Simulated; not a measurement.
# HfRh at 4 levels of theory: results, times and hardware

The system is a crystal of composition HfRh. A relaxation of cell and atoms at the HSE06-D3(BJ)+SOC level (2 atoms, 4×4×4 k mesh) needed 6.2 min, on 2 threads of an Intel Xeon 6975P-C (Granite Rapids). Every run below took under ten minutes.

Starting cell: 2 atoms, space group Pm-3m, edges of 3.227 Å, angles of 90°, 16.80 Å³ per atom. Relaxations of cell and atoms, computed with an electronic-structure code.

| Method | Basis | k mesh | Relaxed volume (Å³/atom) | Gap (eV) | Wall time | Hardware | Notes |
| --- | --- | --- | --- | --- | --- | --- | --- |
| LDA | PAW (an earlier set), 420 eV | 10×10×10 | 16.45 | none | 8.4 s | 2 threads, Intel Xeon Platinum 8488C (Sapphire Rapids) | no spin polarisation |
| PBE | PAW (an earlier set), 420 eV | 10×10×10 | 17.56 | none | 14 s | 2 threads, Intel Xeon Platinum 8488C (Sapphire Rapids) | no spin polarisation |
| r²SCAN | PAW, 500 eV | 14×14×14 | 17.22 | none | 29 s | 1 thread, AMD EPYC 9R45 (Zen 5) | no spin polarisation; also fields on a grid |
| HSE06-D3(BJ)+SOC | fully relativistic PAW, 420 eV | 4×4×4 | 16.58 | none | 6.2 min | 2 threads, Intel Xeon 6975P-C (Granite Rapids) | noncollinear spin |

No ratio to PBE is drawn for r²SCAN or HSE06-D3(BJ)+SOC, since the runs differ in hardware and settings.

The HSE06-D3(BJ)+SOC run was launched with `dft run input.yaml --threads 2 --pin off --max-ram 5632MiB --backend cpu --events-out ev --progress --plain --runs-dir out`.

Each time is the wall time of a single run on a shared host, where other jobs can slow it. The program was a development build of December 2026, and later builds may differ in speed. With spin, its times can include a search for a lower state. The 4×4×4 mesh is coarse, and a denser one would cost more. Results belong to these settings; their convergence is not shown here.
